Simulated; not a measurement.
# How long does r²SCAN take for C4H6BClO2?

C4H6BClO2 (SMILES ClC[BH-]1OC=CC=[O+]1) has 14 atoms, and is taken here as neutral and with spin multiplicity 1. A run at the r²SCAN-D4/def2-SVP level (146 basis functions) finished in 1.8 s, on 4 threads of an Arm Neoverse V2. Every run below took under ten seconds.

Neighbour distances include: C–Cl 1.80 Å, C–O 1.26 Å, B–O 1.53 to 1.54 Å, C–C 1.39 Å. Single points, computed with an electronic-structure code. Each one ran with 4 threads of an Arm Neoverse V2.

| Method | Basis | Energy (hartree) | Wall time | Notes |
| --- | --- | --- | --- | --- |
| r²SCAN-D4 | def2-SVP (146 functions) | −790.97435 | 1.8 s | no search from other starts |
| HF | STO-3G (50 functions) | −779.80472 | 0.20 s |  |

No cost ratio is given, since the runs differ in settings.

The r²SCAN-D4/def2-SVP run was launched with `dft run input.yaml --threads 4 --pin off --max-ram 7830MiB --events-out events.jsonl --progress --plain --runs-dir runs`.

Times are wall-clock times, each measured once on a host shared with other jobs, which makes it rough. The times of the program are those of a development build of December 2026. Unless noted, its times include a search for a lower state from other starts. Results belong to these settings; their convergence is not shown here.
